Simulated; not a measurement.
# K3TaN2 at 2 levels of theory: results, times and hardware

The system is a crystal of composition K3TaN2. A run at the r²SCAN level (6 atoms, 8×8×4 k mesh) took 42 s, on 1 thread of an Intel Xeon Platinum 8259CL (Cascade Lake). Every run below took under five minutes.

Starting cell: 6 atoms, space group P4mm, edges of 4.241, 4.241 and 8.781 Å, angles of 90°, 26.32 Å³ per atom. Relaxation of cell and atoms, computed with an electronic-structure code. Settings: plane waves to 420 eV with PAW; an 8×8×4 k mesh; no spin polarisation. PBE took 3.9 min on 1 thread of an Intel Xeon Platinum 8259CL (Cascade Lake). Result: relaxed volume 27.50 Å³/atom, no gap.

Another cell: 6 atoms, space group P4mm, edges of 4.246, 4.246 and 9.152 Å, angles of 90°, 27.50 Å³ per atom. Single point with forces and stress, run with an electronic-structure code. Settings: plane waves to 500 eV with PAW; an 8×8×4 k mesh; no spin polarisation. r²SCAN took 42 s on 1 thread of an Intel Xeon Platinum 8259CL (Cascade Lake). Result: no gap, pressure −1.2 GPa, largest force 0.127 eV/Å.

The r²SCAN run was launched with `dft run input.yaml --threads 1 --pin off --max-ram 2560MiB --backend cpu --events-out ev --progress --plain --runs-dir out`.

Each time is the wall time of a single run on a shared host, where other jobs can slow it. The times of the program are those of a development build of December 2026. The results hold for the settings shown, and need not be converged.
